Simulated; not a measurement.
# What HF and r²SCAN cost for C4H6F2SSe

C4H6F2SSe (SMILES C[Se]C(F)=CSCF) has 14 atoms, and is taken here as neutral and with spin multiplicity 1. A run at the r²SCAN-D4/def2-SVP level (164 basis functions) took 1.3 s, on 4 threads of an AMD EPYC 9R45 (Zen 5). Every run below took under ten seconds.

Neighbour distances include: C–Se 1.90 to 1.95 Å, C–S 1.77 to 1.82 Å, C–F 1.34 to 1.36 Å, C–C 1.33 Å. Single points, computed with an electronic-structure code. Each one ran with 4 threads of an AMD EPYC 9R45 (Zen 5).
- r²SCAN-D4 (def2-SVP, 164 functions; no search from other starts): 1.3 s; energy −3154.52485 hartree
- HF (STO-3G, 63 functions): 0.22 s; energy −3115.88556 hartree

No ratio is drawn from the two times, since the runs differ in settings.

The r²SCAN-D4/def2-SVP run was launched with `dft run input.yaml --threads 4 --pin off --max-ram 7830MiB --events-out events.jsonl --progress --plain --runs-dir runs`.

Times are wall-clock times, each measured once on a host shared with other jobs, which makes it rough. The times of the program are those of a development build of December 2026. Unless noted, its times include a search for a lower state from other starts. The results hold for the settings shown, and need not be converged.
